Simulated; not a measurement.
# Ga31O48: results and run times by method

The system is a supercell of composition Ga31O48 with a charge of −1 per cell. A run at the r²SCAN level (79 atoms, 1×1×1 k mesh) finished in 6.7 s, on one NVIDIA H100 GPU and 4 threads of an AMD EPYC 7R13 (Zen 3). Every run below took under ten seconds.

Cell: 79 atoms, edges of 10.798 Å, angles of 55.9°, 10.19 Å³ per atom. Single points with forces, computed with an electronic-structure code. Settings: a 1×1×1 k mesh; no spin polarisation. Hardware for each run: one NVIDIA H100 GPU and 4 threads of an AMD EPYC 7R13 (Zen 3).
- PBE (plane waves to 420 eV with PAW (an earlier set); started from an earlier run): 1.9 s; no gap, largest force 0.011 eV/Å
- r²SCAN (plane waves to 500 eV with PAW (an earlier set)): 6.7 s; no gap, largest force 0.304 eV/Å

No cost ratio is given, since the runs differ in settings.

Times are wall-clock times, each measured once on a shared host, where other jobs can slow it. Other jobs may have used the GPU too. The program was a development build of December 2026, and later builds may differ in speed. The 1×1×1 mesh is coarse, and a denser one would cost more. The results hold for the settings shown, and need not be converged.
